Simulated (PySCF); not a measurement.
# Timings for C2HClF3: M06-2X and PBE0

C2HClF3 (SMILES FC(F)(F)[CH]Cl) has 7 atoms, and is taken here as neutral and with spin multiplicity 2. A run at the PBE0-D3(BJ)/def2-TZVP level (198 basis functions) finished in 18 s in PySCF, on 1 thread of an Intel Xeon at 2.5 GHz. Every run below took under a minute.

Neighbour distances: C–Cl 1.69 Å, C–F 1.33 to 1.34 Å, C–C 1.49 Å, C–H 1.09 Å. Single point, run with PySCF 2.14.0 (with in-house routines). Settings: def2-TZVP (198 functions); unrestricted; density fitting. PBE0-D3(BJ) took 18 s on 1 thread of an Intel Xeon at 2.5 GHz. Result: energy −836.15305 hartree, dipole 1.74 D.

Neighbour distances: C–Cl 1.69 Å, C–F 1.33 to 1.34 Å, C–C 1.49 Å, C–H 1.09 Å. Single point, computed with PySCF 2.14.0 (with in-house routines). Settings: def2-TZVP (198 functions); unrestricted; density fitting. M06-2X took 49 s on 1 thread of an Arm Neoverse N1. Result: energy −836.52106 hartree, dipole 1.82 D.

Each time is the wall time of a single run on a shared host, where other jobs can slow it. Results belong to these settings; their convergence is not shown here.
